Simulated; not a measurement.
Timings for C4H11N: HF, r²SCAN and more

C4H11N (SMILES CCC(C)[NH2+]) has 16 atoms, and is taken here with a charge of +1 and with spin multiplicity 2. A run at the r²SCAN-D4/def2-SVP level (125 basis functions) finished in 12 s, on 2 threads of an AMD EPYC (Zen 3). Every run below took under a minute.

Neighbour distances: C–N 1.38 Å, C–C 1.50 to 1.62 Å, N–H 1.01 Å, C–H 1.09 to 1.10 Å. Single points, computed with an electronic-structure code. Settings: unrestricted. Hardware for each run: 2 threads of an AMD EPYC (Zen 3).

Method     Basis                     Energy (hartree)  Wall time  Notes
r²SCAN-D4  def2-SVP (125 functions)  −213.20546        12 s       no search from other starts
HF         STO-3G (36 functions)     −209.55277        1.4 s

No cost ratio is given, since the runs differ in settings.

Another geometry was used too. Neighbour distances: C–N 1.46 Å, C–C 1.52 to 1.53 Å, N–H 1.01 Å, C–H 1.09 to 1.10 Å. Single point, computed with an electronic-structure code. Settings: STO-3G (36 functions); unrestricted. CCSDT (5 frozen orbitals) took 25 s on 4 threads of an Intel Xeon Platinum 8375C (Ice Lake). Result: energy −209.87449 hartree, correlation energy −0.33298 hartree.

The r²SCAN-D4/def2-SVP run was launched with:
    dft run input.yaml --threads 2 --pin off --max-ram 4350MiB --events-out events.jsonl --progress --plain --runs-dir runs

Times are wall-clock times, each measured once on a shared host, where other jobs can slow it. The times of the program are those of a development build of December 2026. Unless noted, its times include a search for a lower state from other starts. The results hold for the settings shown, and need not be converged.
